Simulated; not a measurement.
# Timings for TiBr3Cl: MP2 and CCSD(T)

TiBr3Cl has 5 atoms, and is taken here as neutral and with spin multiplicity 3, which need not be its ground state. A run at the CCSD(T)/def2-SVP level (145 basis functions) finished in 3.4 min, on 2 threads of an Intel Xeon 6975P-C (Granite Rapids). Every run below took under five minutes.

Neighbour distances: Br–Br 2.88 Å, Ti–Br 2.34 to 2.51 Å, Ti–Cl 2.18 Å. Single points, computed with an electronic-structure code. Settings: unrestricted. Each one ran with 2 threads of an Intel Xeon 6975P-C (Granite Rapids).

| Method | Basis | Energy (hartree) | Correlation energy (hartree) | Wall time | Notes |
| --- | --- | --- | --- | --- | --- |
| MP2 | def2-TZVPP (250 functions) | −9026.77154 | −1.36507 | 94 s | 37 frozen orbitals |
| CCSD(T) | def2-SVP (145 functions) | −9025.29732 | −1.11527 | 3.4 min | 37 frozen orbitals |

No cost ratio is given, since the runs differ in settings.

The CCSD(T)/def2-SVP run was launched with `dft run input.yaml --threads 2 --pin off --max-ram 6090MiB --events-out events.jsonl --progress --plain --runs-dir runs`.

Times are wall-clock times, each measured once on a host shared with other jobs, which makes it rough. The times of the program are those of a development build of December 2026. Unless noted, its times include a search for a lower state from other starts. The results hold for the settings shown, and need not be converged.
